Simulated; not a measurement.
# CaB63N63 at 3 levels of theory: results, times and hardware

The system is a supercell of composition CaB63N63 with a charge of +2 per cell. A run at the HSE06 level (127 atoms, 1×1×1 shifted k mesh) finished in 26 s, on one NVIDIA H100 GPU and 4 threads of an AMD EPYC 7R13 (Zen 3), building on an earlier run. Every run below took under a minute.

Cell: 127 atoms, edges of 10.251 Å, angles of 60°, 6.00 Å³ per atom. Single points with forces, computed with an electronic-structure code. Settings: no spin polarisation. Each run used one NVIDIA H100 GPU and 4 threads of an AMD EPYC 7R13 (Zen 3).
- PBE (plane waves to 420 eV with PAW (an earlier set); 2×2×2 shifted mesh; started from an earlier run; also populations and analysis of states): 8.4 s; gap 1.86 eV, largest force 0.258 eV/Å
- r²SCAN (plane waves to 500 eV with PAW (an earlier set); 1×1×1 shifted mesh): 5.2 s; gap 2.28 eV, largest force 0.181 eV/Å
- HSE06 (plane waves to 420 eV with PAW (an earlier set); 1×1×1 shifted mesh; started from an earlier run; also populations and analysis of states): 26 s; gap 3.11 eV, largest force 0.289 eV/Å

No ratio to PBE is drawn for r²SCAN or HSE06, since the runs differ in settings.

Each time is the wall time of a single run on a host shared with other jobs, which makes it rough. Other jobs may have used the GPU too. The times of the program are those of a development build of December 2026. Gaps lie between the cell's highest filled and lowest empty level on the k mesh. The 1×1×1 mesh is coarse, and a denser one would cost more. The results hold for the settings shown, and need not be converged.
